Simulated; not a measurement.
# C3HClFNS at 3 levels of theory: results, times and hardware

C3HClFNS (SMILES Fc1csc(Cl)n1) has 8 atoms, and is taken here as neutral and with spin multiplicity 1. A run at the CCSD(T)/def2-SVP level (111 basis functions) took 16 s, on 2 threads of an Arm Neoverse V1.

Neighbour distances include: C–Cl 1.72 Å, C–S 1.74 to 1.75 Å, C–F 1.32 Å, C–N 1.29 to 1.36 Å. Single points, computed with an electronic-structure code. Hardware for each run: 2 threads of an Arm Neoverse V1.

| Method | Basis | Energy (hartree) | Correlation energy (hartree) | Wall time | Notes |
| --- | --- | --- | --- | --- | --- |
| MP2 | def2-TZVPP (253 functions) | −1126.46857 | −1.26846 | 9.6 s | 15 frozen orbitals |
| CCSD(T) | def2-SVP (111 functions) | −1125.64025 | −1.06099 | 16 s | 15 frozen orbitals |

No cost ratio is given, since the runs differ in settings.

Another geometry was used too. Neighbour distances include: C–Cl 1.68 Å, C–S 1.72 to 1.75 Å, C–F 1.33 Å, C–N 1.29 to 1.35 Å. Single point, run with an electronic-structure code. Settings: def2-SVP (111 functions); no search from other starts. r²SCAN-D4 took 2.5 s on 2 threads of an Arm Neoverse V1. Result: energy −1127.22723 hartree, HOMO–LUMO gap 4.29 eV.

The CCSD(T)/def2-SVP run was launched with `dft run input.yaml --threads 2 --pin off --max-ram 5220MiB --events-out events.jsonl --progress --plain --runs-dir runs`.

Times are wall-clock times, each measured once on a shared host, where other jobs can slow it. The times of the program are those of a development build of December 2026. Unless noted, its times include a search for a lower state from other starts. The results hold for the settings shown, and need not be converged.
